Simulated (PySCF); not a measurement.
# C4H9O4: results and run times by method

C4H9O4 (SMILES CC([O-])(O)OCCO) has 17 atoms, and is taken here with a charge of −1 and with spin multiplicity 1. A run at the ωB97X-D3(BJ)/ma-def2-SVP level (189 basis functions) needed 13 s in PySCF, on 1 thread of an Arm Neoverse V1. Every run below took under a minute.

Neighbour distances: C–O 1.31 to 1.49 Å, C–C 1.53 Å, O–H 0.97 to 1.04 Å, C–H 1.10 to 1.11 Å. Single points, run with PySCF 2.14.0 (with in-house routines). Settings: ma-def2-SVP (189 functions); density fitting. Hardware for each run: 1 thread of an Arm Neoverse V1.

| Method | Energy (hartree) | HOMO–LUMO gap (eV) | Wall time |
| --- | --- | --- | --- |
| OPBE | −458.24328 | 3.65 | 28 s |
| PBE-D3(BJ) | −457.96534 | 3.84 | 29 s |
| ωB97X-D3(BJ) | −458.60522 | 9.39 | 13 s |

At the same numerical settings on the same kind of machine, ωB97X-D3(BJ) took about 0.47 times as long as OPBE. A ratio under one can come from fewer iterations or a quieter host.

Each time is the wall time of a single run on a shared host, where other jobs can slow it. Results belong to these settings; their convergence is not shown here.
